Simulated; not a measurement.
C3H9InO: results and run times by method

C3H9InO has 14 atoms, and is taken here as neutral and with spin multiplicity 1. A run at the CCSD(T)/def2-TZVP level (228 basis functions) took 3.9 s, on one NVIDIA H100 GPU and 2 threads of an AMD EPYC 7R13 (Zen 3), building on an earlier run.

Neighbour distances include: In–O 2.36 Å, C–O 1.23 Å, C–C 1.50 Å, In–H 1.73 to 1.75 Å. Single points, run with an electronic-structure code. Settings: no search from other starts.

Method     Basis                      Energy (hartree)  Correlation energy (hartree)  HOMO–LUMO gap (eV)  Wall time  Hardware                                            Notes
PBE-D4     def2-TZVP (228 functions)  −384.89948        –                             3.41                4.7 s      2 threads, AMD EPYC 7R13 (Zen 3)                    core potential; started from an earlier run
r²SCAN-D4  def2-TZVP (228 functions)  −385.10322        –                             3.91                7.5 s      2 threads, AMD EPYC 7R13 (Zen 3)                    core potential; started from an earlier run
HF         STO-3G (56 functions)      −5874.15296       –                             13.59               0.30 s     4 threads, Arm Neoverse V2
PBE0-D4    def2-TZVP (228 functions)  −384.91752        –                             5.67                4.5 s      4 threads, Arm Neoverse V2                          core potential; started from an earlier run
ωB97M-V    def2-TZVP (228 functions)  −384.99065        –                             10.15               18 s       2 threads, AMD EPYC 7R13 (Zen 3)                    core potential; started from an earlier run
PBE-QIDH   def2-TZVP (228 functions)  −384.66724        –                             –                   10 s       2 threads, AMD EPYC 7R13 (Zen 3)                    8 frozen orbitals; core potential; started from an earlier run
MP2        def2-TZVP (228 functions)  −383.99193        −1.02345                      –                   3.0 s      4 threads, Arm Neoverse V2                          8 frozen orbitals; core potential; started from an earlier run
RPA@PBE    def2-TZVP (228 functions)  −384.53925        −1.64205                      –                   11 s       2 threads, AMD EPYC 7R13 (Zen 3)                    8 frozen orbitals; core potential; started from an earlier run
CCSD(T)    def2-TZVP (228 functions)  −384.07652        −1.10805                      –                   3.9 s      1 × NVIDIA H100 + 2 threads, AMD EPYC 7R13 (Zen 3)  8 frozen orbitals; core potential; started from an earlier run

No ratio to PBE-D4/def2-TZVP is drawn for the higher levels, because of different hardware or a start from an earlier run. MP2/def2-TZVP gives 92 % of the correlation energy of CCSD(T)/def2-TZVP.

The CCSD(T)/def2-TZVP run was launched with:
    dft run in.yaml --threads 2 --pin off --events-out ev --progress --plain --max-ram 22528MiB --backend cuda --devices 0, --max-vram 18GiB

Times are wall-clock times, each measured once on a shared host, where other jobs can slow it. Other jobs may have used the GPU too. The program was a development build of December 2026, and later builds may differ in speed. Results belong to these settings; their convergence is not shown here.
